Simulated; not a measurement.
# C2H6InN at 11 levels of theory: results, times and hardware

C2H6InN has 10 atoms, and is taken here as neutral and with spin multiplicity 1. A run at the CCSD(T)/def2-TZVPP level (227 basis functions) finished in 3.2 min, on 4 threads of an Arm Neoverse N1. Every run below took under five minutes.

Neighbour distances include: In–N 2.55 Å, In–C 2.16 Å, C–N 1.27 Å, C–C 1.49 Å. Single points, run with an electronic-structure code. Settings: core potential. Hardware for each run: 4 threads of an Arm Neoverse N1.

| Method | Basis | Energy (hartree) | Correlation energy (hartree) | HOMO–LUMO gap (eV) | Dipole (D) | Wall time | Notes |
| --- | --- | --- | --- | --- | --- | --- | --- |
| LDA | def2-TZVPP (227 functions) | −323.18361 | – | 3.59 | – | 1.7 s |  |
| BLYP-D4 | def2-TZVPP (227 functions) | −324.61730 | – | 3.62 | – | 3.1 s |  |
| B97M-V | def2-TZVPP (227 functions) | −324.70507 | – | 3.99 | – | 13 s |  |
| r²SCAN-D4 | def2-TZVPP (227 functions) | −324.69645 | – | 4.18 | 2.50 | 6.5 s | also forces |
| HSE06-D4 | def2-TZVPP (227 functions) | −324.53642 | – | 4.78 | – | 4.1 s |  |
| LC-ωPBE | def2-TZVPP (227 functions) | −324.64706 | – | 9.95 | – | 3.7 s |  |
| PBE0-D4 | def2-TZVPP (227 functions) | −324.54603 | – | 5.53 | – | 3.9 s |  |
| PBE-QIDH | def2-TZVPP (227 functions) | −324.31368 | – | – | – | 8.0 s | 7 frozen orbitals |
| MP2 | def2-QZVPP (433 functions) | −323.94622 | −1.05634 | – | – | 26 s | 7 frozen orbitals |
| RPA@PBE | def2-TZVPP (227 functions) | −324.14482 | −1.31901 | – | – | 9.0 s | 7 frozen orbitals |
| CCSD(T) | def2-TZVPP (227 functions) | −323.77608 | −0.89380 | – | – | 3.2 min | 7 frozen orbitals |

On like hardware and at like settings, PBE-QIDH/def2-TZVPP took about 4.7 times as long as LDA/def2-TZVPP, RPA@PBE/def2-TZVPP about 5.3 times and CCSD(T)/def2-TZVPP about 110 times. No ratio to LDA/def2-TZVPP is drawn for r²SCAN-D4/def2-TZVPP or MP2/def2-QZVPP, since the runs differ in settings.

The CCSD(T)/def2-TZVPP run was launched with `dft run in.yaml --threads 4 --pin off --events-out ev --progress --plain --max-ram 10444MiB`.

Each time is the wall time of a single run on a host shared with other jobs, which makes it rough. The times of the program are those of a development build of December 2026. Unless noted, its times include a search for a lower state from other starts. Results belong to these settings; their convergence is not shown here.
